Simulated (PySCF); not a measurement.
CH5BF2SSi at 5 levels of theory: results, times and hardware

CH5BF2SSi (SMILES FB(F)CS[SiH3]) has 11 atoms, and is taken here as neutral and with spin multiplicity 1. An NMR calculation at the B3LYP/pcSseg-2 level (300 basis functions) took 45 s in PySCF, on 1 thread of an Arm Neoverse V1. Every run below took under a minute.

Neighbour distances include: Si–S 2.16 Å, C–S 1.85 Å, B–F 1.32 Å, B–C 1.56 Å. NMR calculations, run with PySCF 2.14.0 (with in-house routines). Settings: pcSseg-2 (300 functions); density fitting. Hardware for each run: 1 thread of an Arm Neoverse V1.

Method    Mean C shielding (ppm)  Mean H shielding (ppm)  HOMO–LUMO gap (eV)  Wall time
BP86      164.8                   27.64                   4.52                52 s
PBE       165.1                   27.57                   4.48                52 s
B3LYP     165.8                   27.91                   6.18                45 s
PBE0      171.7                   27.74                   6.65                49 s
mPW1PW91  171.1                   27.81                   6.68                47 s

With matching settings and hardware, B3LYP took about 0.86 times as long as PBE. A ratio under one can come from fewer iterations or a quieter host. No ratio to PBE is drawn for PBE0, because of possibly different loads on the hosts.

Times are wall-clock times, each measured once on a host shared with other jobs, which makes it rough. The results hold for the settings shown, and need not be converged.
